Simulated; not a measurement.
In3As2N at 4 levels of theory: results, times and hardware

The system is a crystal of composition In3As2N. A run at the HSE06 level (6 atoms, 6×6×2 k mesh) needed 89 s, on 4 threads of an Arm Neoverse V1. Every run below took under five minutes.

Cell: 6 atoms, space group P3m1, edges of 4.053, 4.053 and 10.071 Å, angles of 90°, 90° and 120°, 23.88 Å³ per atom. Single points with forces and stress, run with an electronic-structure code. Settings: no spin polarisation.

Method  Basis        k mesh   Gap (eV)  Pressure (GPa)  Largest force (eV/Å)  Wall time  Hardware                    Notes
PBE     PAW, 420 eV  12×12×4  none      2.4             0.119                 21 s       2 threads, Arm Neoverse V2  also bands on a path
PBEsol  PAW, 420 eV  6×6×2    none      −0.7            0.125                 3.0 s      4 threads, Arm Neoverse V1
r²SCAN  PAW, 500 eV  6×6×2    none      0.0             0.002                 8.3 s      2 threads, Arm Neoverse V2
HSE06   PAW, 420 eV  6×6×2    none      −0.3            0.099                 89 s       4 threads, Arm Neoverse V1

At the same numerical settings on the same kind of machine, HSE06 took about 30 times as long as PBEsol. No ratio to PBEsol is drawn for r²SCAN, since the runs differ in hardware and settings.

Starting cell: 6 atoms, space group P3m1, edges of 4.098, 4.098 and 10.211 Å, angles of 90°, 90° and 120°, 24.76 Å³ per atom. Relaxation of cell and atoms, computed with an electronic-structure code. Further output: fields on a grid. Settings: plane waves to 500 eV with PAW; a 6×6×2 k mesh; no spin polarisation. r²SCAN took 51 s on 4 threads of an Arm Neoverse N1. Result: relaxed volume 23.88 Å³/atom, no gap.

The HSE06 run was launched with:
    dft run input.yaml --threads 4 --pin off --max-ram 4608MiB --backend cpu --events-out ev --progress --plain --runs-dir out

Each time is the wall time of a single run on a host shared with other jobs, which makes it rough. The program was a development build of December 2026, and later builds may differ in speed. The results hold for the settings shown, and need not be converged.
